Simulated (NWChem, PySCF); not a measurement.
The cost of calculations on C3H6O

C3H6O (SMILES C[C]OC) has 10 atoms, and is taken here as neutral and with spin multiplicity 3, which need not be its ground state. A run at the B2PLYP/6-311G** level (108 basis functions) needed 41 s in NWChem, on 1 thread of an Intel Xeon Platinum 8488C (Sapphire Rapids).

Neighbour distances: C–O 1.36 to 1.40 Å, C–C 1.46 Å, C–H 1.09 to 1.10 Å. Single points, run with NWChem 7.3.0. Settings: unrestricted. Each run used 1 thread of an Intel Xeon Platinum 8488C (Sapphire Rapids).

Method  Basis                     Energy (hartree)  Dipole (D)  Wall time  Notes
HF      def2-SVP (86 functions)   −191.70184        0.85        14 s       also forces
PBE0    def2-SVP (86 functions)   −192.63607        0.59        67 s       also forces
B2PLYP  6-311G** (108 functions)  −192.85490        –           41 s       4 frozen orbitals

No ratio to HF/def2-SVP is drawn for PBE0/def2-SVP or B2PLYP/6-311G**, since the runs differ in settings.

The geometry is the same as above. Single point, computed with PySCF 2.14.0. Settings: ANO-RCC-VDZP (86 functions); unrestricted; sfX2C; PBE. Result: energy −192.92449 hartree, dipole 0.45 D.

The B2PLYP/6-311G** run was launched with:
    nwchem job.nw > job.out

Times are wall-clock times, each measured once on a host shared with other jobs, which makes it rough. Results belong to these settings; their convergence is not shown here.
